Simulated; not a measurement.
# How long does HSE06 take for Zr3SnO8?

The system is a periodic cell of composition Zr3SnO8. A run at the HSE06 level (12 atoms, 4×4×4 k mesh) needed 1.7 min, on one NVIDIA H100 GPU and 2 threads of an AMD EPYC 7R13 (Zen 3). Every run below took under five minutes.

Cell: 12 atoms, space group P1, edges of 5.163, 5.121 and 5.425 Å, angles of 89.7°, 96.9° and 88.1°, 11.86 Å³ per atom. Single points with forces, stress and bands on a path, computed with an electronic-structure code. Settings: no spin polarisation. Each one ran with one NVIDIA H100 GPU and 2 threads of an AMD EPYC 7R13 (Zen 3).
- PBE (plane waves to 420 eV with PAW; 6×6×6 mesh): 8.4 s; gap 3.51 eV, pressure 4.7 GPa, largest force 0.260 eV/Å
- r²SCAN (plane waves to 500 eV with PAW; 6×6×6 mesh): 14 s; gap 4.07 eV, pressure 0.0 GPa, largest force 0.002 eV/Å
- HSE06 (plane waves to 420 eV with PAW; 4×4×4 mesh): 1.7 min; gap 5.13 eV, pressure −2.2 GPa, largest force 0.158 eV/Å
- PBE0 (plane waves to 420 eV with PAW; 4×4×4 mesh): 1.7 min; gap 5.89 eV, pressure −2.2 GPa, largest force 0.153 eV/Å

No ratio to PBE is drawn for r²SCAN, HSE06 or PBE0, since the runs differ in settings.

Starting cell: 12 atoms, space group P1, edges of 5.200, 5.161 and 5.470 Å, angles of 89.6°, 97.2° and 88.2°, 12.13 Å³ per atom. Relaxation of cell and atoms, computed with an electronic-structure code. Settings: plane waves to 500 eV with PAW; a 4×4×4 k mesh; no spin polarisation. r²SCAN took 37 s on one NVIDIA H100 GPU and 2 threads of an AMD EPYC 7R13 (Zen 3). Result: relaxed volume 11.86 Å³/atom, gap 4.06 eV.

Times are wall-clock times, each measured once on a shared host, where other jobs can slow it. Other jobs may have used the GPU too. The times of the program are those of a development build of December 2026. Gaps are read on the k mesh, which can miss the band edges. Results belong to these settings; their convergence is not shown here.
